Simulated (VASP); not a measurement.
# How long does r²SCAN take for NbWS4?

The system is a crystal of composition NbWS4. A run at the r²SCAN level (6 atoms, 6×10×6 k mesh) took 3.5 min in VASP, with 8 MPI ranks on an Intel Xeon Platinum 8488C (Sapphire Rapids). Every run below took under five minutes.

Cell: 6 atoms, space group Pm, edges of 5.685, 3.274 and 6.900 Å, angles of 90°, 106° and 90°, 20.57 Å³ per atom. Single points with forces and stress, computed with VASP 6.6.1. Settings: plane waves to 520 eV with PAW (Nb_sv, S, W_sv); a 6×10×6 k mesh; no spin polarisation.

| Method | Gap (eV) | Pressure (GPa) | Largest force (eV/Å) | Wall time | Hardware | Notes |
| --- | --- | --- | --- | --- | --- | --- |
| PBE | none | 0.0 | 0.009 | 2.2 min | 4 MPI ranks, Intel Xeon Platinum 8488C (Sapphire Rapids) |  |
| PBEsol | none | −3.9 | 0.302 | 94 s | 4 MPI ranks, Intel Xeon Platinum 8488C (Sapphire Rapids) | also fields on a grid |
| r²SCAN | none | −1.2 | 0.189 | 3.5 min | 8 MPI ranks, Intel Xeon Platinum 8488C (Sapphire Rapids) |  |

No ratio to PBE is drawn for r²SCAN, since the runs differ in hardware and settings.

The r²SCAN run was launched with `mpirun -np 8 vasp_std > vasp.out`.

Each time is the wall time of a single run on a shared host, where other jobs can slow it. The results hold for the settings shown, and need not be converged.
